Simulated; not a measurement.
# C3H2Al at 2 levels of theory: results, times and hardware

C3H2Al (SMILES [C]1[C]2=[CH][AlH-]12) has 6 atoms, and is taken here with a charge of −1 and with spin multiplicity 1. A run at the r²SCAN-D4/def2-SVPD level (100 basis functions) took 3.3 s, on 1 thread of an Arm Neoverse V1. Every run below took under ten seconds.

Neighbour distances: Al–C 1.99 to 2.09 Å, C–C 1.27 to 1.44 Å, Al–H 1.63 Å, C–H 1.11 Å. Single points, run with an electronic-structure code. Each one ran with 1 thread of an Arm Neoverse V1.

| Method | Basis | Energy (hartree) | Wall time | Notes |
| --- | --- | --- | --- | --- |
| r²SCAN-D4 | def2-SVPD (100 functions) | −357.52608 | 3.3 s | no search from other starts |
| HF | STO-3G (26 functions) | −351.90374 | 0.14 s |  |

No ratio is drawn from the two times, since the runs differ in settings.

The r²SCAN-D4/def2-SVPD run was launched with `dft run input.yaml --threads 1 --pin off --max-ram 2610MiB --events-out events.jsonl --progress --plain --runs-dir runs`.

Each time is the wall time of a single run on a shared host, where other jobs can slow it. The program was a development build of December 2026, and later builds may differ in speed. Unless noted, its times include a search for a lower state from other starts. The results hold for the settings shown, and need not be converged.
